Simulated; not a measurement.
# Timings for B2H4SO2: BLYP, CCSD(T) and more

B2H4SO2 (SMILES OB(O)BS) has 9 atoms, and is taken here as neutral and with spin multiplicity 1. A run at the CCSD(T)/def2-TZVPP level (222 basis functions) finished in 1.9 min, on 2 threads of an Arm Neoverse V2.

Neighbour distances include: B–S 1.76 Å, B–O 1.36 to 1.37 Å, B–B 1.71 Å, S–H 1.35 Å. Single points, computed with an electronic-structure code. Each one ran with 2 threads of an Arm Neoverse V2.

| Method | Basis | Energy (hartree) | Correlation energy (hartree) | HOMO–LUMO gap (eV) | Dipole (D) | Wall time | Notes |
| --- | --- | --- | --- | --- | --- | --- | --- |
| BLYP-D4 | def2-TZVPP (222 functions) | −600.92967 | – | 4.17 | – | 2.5 s |  |
| revPBE-D4 | def2-TZVPP (222 functions) | −600.84840 | – | 4.12 | – | 2.3 s |  |
| B97M-V | def2-TZVPP (222 functions) | −600.84452 | – | 4.65 | – | 11 s |  |
| r²SCAN-D4 | def2-TZVPP (222 functions) | −600.83513 | – | 4.56 | 1.27 | 5.5 s | also forces |
| BHLYP-D4 | def2-TZVPP (222 functions) | −600.87779 | – | 8.42 | – | 3.1 s |  |
| HSE06-D4 | def2-TZVPP (222 functions) | −600.58425 | – | 5.54 | – | 3.4 s |  |
| PBE0-D4 | def2-TZVPP (222 functions) | −600.60228 | – | 6.32 | – | 3.1 s |  |
| PBE-QIDH | def2-TZVPP (222 functions) | −600.48328 | – | – | – | 6.0 s | 9 frozen orbitals |
| MP2 | def2-QZVPP (418 functions) | −600.11996 | −0.91750 | – | – | 21 s | 9 frozen orbitals |
| RPA@PBE | def2-TZVPP (222 functions) | −600.49977 | −1.37538 | – | – | 6.5 s | 9 frozen orbitals |
| CCSD(T) | def2-TZVPP (222 functions) | −600.10430 | −0.92232 | – | – | 1.9 min | 9 frozen orbitals |

At the same numerical settings on the same kind of machine, PBE-QIDH/def2-TZVPP took about 2.4 times as long as BLYP-D4/def2-TZVPP, RPA@PBE/def2-TZVPP about 2.6 times and CCSD(T)/def2-TZVPP about 44 times. No ratio to BLYP-D4/def2-TZVPP is drawn for r²SCAN-D4/def2-TZVPP or MP2/def2-QZVPP, since the runs differ in settings.

The CCSD(T)/def2-TZVPP run was launched with `dft run in.yaml --threads 2 --pin off --events-out ev --progress --plain --max-ram 4352MiB`.

Times are wall-clock times, each measured once on a shared host, where other jobs can slow it. The times of the program are those of a development build of December 2026. Unless noted, its times include a search for a lower state from other starts. Results belong to these settings; their convergence is not shown here.
